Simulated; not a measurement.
# What LDA and CCSD(T) cost for Al2H2O2Cl2F2

Al2H2O2Cl2F2 has 10 atoms, and is taken here as neutral and with spin multiplicity 1. A run at the CCSD(T)/def2-SVP level (138 basis functions) took 21 s, on 4 threads of an Arm Neoverse V1.

Neighbour distances include: Al–Cl 2.09 Å, Al–Al 2.76 Å, Al–F 1.64 Å, Al–O 1.83 Å. Single points, computed with an electronic-structure code. Each run used 4 threads of an Arm Neoverse V1.

| Method | Basis | Energy (hartree) | Correlation energy (hartree) | HOMO–LUMO gap (eV) | Wall time | Notes |
| --- | --- | --- | --- | --- | --- | --- |
| LDA | def2-TZVPP (320 functions) | −1749.91848 | – | 6.10 | 2.4 s |  |
| BLYP-D4 | def2-TZVPP (320 functions) | −1757.30625 | – | 6.02 | 4.2 s |  |
| B97M-V | def2-TZVPP (320 functions) | −1756.85566 | – | 6.87 | 17 s |  |
| r²SCAN-D4 | def2-TZVPP (320 functions) | −1757.07287 | – | 7.13 | 9.5 s | also forces |
| HSE06-D4 | def2-TZVPP (320 functions) | −1756.40930 | – | 7.74 | 9.0 s |  |
| PBE0-D4 | def2-TZVPP (320 functions) | −1756.45180 | – | 8.51 | 8.5 s |  |
| r²SCANh-D4 | def2-TZVPP (320 functions) | −1757.04739 | – | 7.93 | 13 s |  |
| PBE-QIDH | def2-TZVPP (320 functions) | −1756.07509 | – | – | 13 s | 24 frozen orbitals |
| MP2 | def2-TZVPP (320 functions) | −1754.85443 | −1.50339 | – | 9.0 s | 24 frozen orbitals |
| RPA@PBE | def2-TZVPP (320 functions) | −1755.56363 | −2.30716 | – | 12 s | 24 frozen orbitals |
| CCSD(T) | def2-SVP (138 functions) | −1753.60349 | −1.18492 | – | 21 s | 24 frozen orbitals |

On like hardware and at like settings, PBE-QIDH/def2-TZVPP took about 5.4 times as long as LDA/def2-TZVPP, MP2/def2-TZVPP about 3.7 times and RPA@PBE/def2-TZVPP about 5.0 times. No ratio to LDA/def2-TZVPP is drawn for r²SCAN-D4/def2-TZVPP or CCSD(T)/def2-SVP, since the runs differ in settings.

The CCSD(T)/def2-SVP run was launched with `dft run in.yaml --threads 4 --pin off --events-out ev --progress --plain --max-ram 11315MiB`.

Each time is the wall time of a single run on a shared host, where other jobs can slow it. The times of the program are those of a development build of December 2026. Unless noted, its times include a search for a lower state from other starts. Results belong to these settings; their convergence is not shown here.
